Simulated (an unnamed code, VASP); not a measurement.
# Si23O49 at 2 levels of theory: results, times and hardware

The system is a supercell of composition Si23O49. A run at the HSE06 level (72 atoms, 1×1×1 shifted k mesh) finished in 20 s in the unnamed code, on one NVIDIA GB300 GPU and 8 threads of an Arm Neoverse V2.

Cell: 72 atoms, edges of 9.902, 9.902 and 10.886 Å, angles of 90°, 90° and 120°, 12.84 Å³ per atom. Single point with forces, populations and analysis of states, computed with the unnamed code. Settings: plane waves to 420 eV with PAW; a 1×1×1 shifted k mesh; no spin polarisation; symmetry off. HSE06 took 20 s on one NVIDIA GB300 GPU and 8 threads of an Arm Neoverse V2. Result: gap 1.12 eV, largest force 0.878 eV/Å.

The forces show that the atoms are well away from equilibrium.

The cell is the same as above. Single point with forces and stress, run with VASP 6.6.1. Settings: plane waves to 520 eV with PAW (O, Si); a 1×1×1 shifted k mesh; no spin polarisation; symmetry off. PBEsol result: gap 0.54 eV, pressure 0.4 GPa, largest force 0.330 eV/Å.

The HSE06 run was launched with `dft run in.yaml --threads 8 --pin off --max-ram 118750MiB --runs-dir r --events-out ev --progress --plain --backend cuda --devices 0,`.

Times are wall-clock times, each measured once on a shared host, where other jobs can slow it. Other jobs may have used the GPU too. The unnamed code was a development build of December 2026, and later builds may differ in speed. Gaps lie between the cell's highest filled and lowest empty level on the k mesh. The 1×1×1 mesh is coarse, and a denser one would cost more. Results belong to these settings; their convergence is not shown here.
